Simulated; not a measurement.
# The cost of calculations on BeZn3O4

The system is a periodic cell of composition BeZn3O4. A run at the HSE06 level (96 atoms, 1×1×1 k mesh) needed 24 s, on one NVIDIA GB200 GPU and 8 threads of an Arm Neoverse V2. Every run below took under a minute.

Cell: 96 atoms, space group P1, edges of 9.262, 10.700 and 10.041 Å, angles of 90°, 10.37 Å³ per atom. Single point with forces, populations and analysis of states, computed with an electronic-structure code. Settings: plane waves to 420 eV with PAW; a 1×1×1 k mesh; no spin polarisation. HSE06 took 24 s on one NVIDIA GB200 GPU and 8 threads of an Arm Neoverse V2. Result: gap 3.30 eV, largest force 0.236 eV/Å.

Starting cell: 96 atoms, space group P1, edges of 9.287, 10.724 and 10.008 Å, angles of 90°, 10.38 Å³ per atom. Relaxation of the atoms and part of the cell, run with an electronic-structure code. Further output: populations. Settings: plane waves to 420 eV with PAW; a 1×1×1 shifted k mesh; no spin polarisation; symmetry off. PBEsol took 6.5 s on one NVIDIA GB200 GPU and 8 threads of an Arm Neoverse V2. Result: relaxed volume 10.37 Å³/atom, gap 2.29 eV.

The HSE06 run was launched with `dft run in.yaml --threads 8 --pin off --max-ram 118750MiB --runs-dir r --events-out ev --progress --plain --backend cuda --devices 0, --max-vram 170GiB`.

Each time is the wall time of a single run on a shared host, where other jobs can slow it. Other jobs may have used the GPU too. The times of the program are those of a development build of December 2026. Gaps are read on the k mesh, which can miss the band edges. Results belong to these settings; their convergence is not shown here.
